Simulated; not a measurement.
# C3H13NO3SiZr: results and run times by method

C3H13NO3SiZr has 22 atoms, and is taken here as neutral and with spin multiplicity 1. A run at the CCSD(T)/def2-TZVPP level took 50 s, on one NVIDIA H100 GPU and 4 threads of an AMD EPYC 7R13 (Zen 3). Every run below took under a minute.

Neighbour distances include: Zr–Si 3.39 Å, Zr–O 1.93 Å, Zr–N 2.07 Å, Si–N 1.73 Å. Single points, run with an electronic-structure code. Settings: def2-TZVPP; core potential. Each run used one NVIDIA H100 GPU and 4 threads of an AMD EPYC 7R13 (Zen 3).

| Method | Energy (hartree) | Dipole (D) | Wall time | Notes |
| --- | --- | --- | --- | --- |
| PBE-D4 | −738.92408 | 1.85 | 4.5 s | also forces |
| r²SCAN-D4 | −739.31038 | 1.84 | 5.2 s | also forces |
| B3LYP-D4 | −739.60793 | 1.79 | 7.5 s | also forces |
| PBE0-D4 | −738.94389 | 1.78 | 6.7 s | also forces |
| ωB97M-V | −739.25147 | 1.82 | 7.8 s | also forces |
| B2PLYP | −739.01932 | – | 6.4 s |  |
| MP2 | −738.02450 | – | 4.8 s |  |
| CCSD(T) | −738.16245 | – | 50 s |  |

No ratio to PBE-D4 is drawn for the higher levels, because of different settings or a GPU on a shared host.

Times are wall-clock times, each measured once on a host shared with other jobs, which makes it rough. Other jobs may have used the GPU too. The program was a development build of December 2026, and later builds may differ in speed. Unless noted, its times include a search for a lower state from other starts. The results hold for the settings shown, and need not be converged.
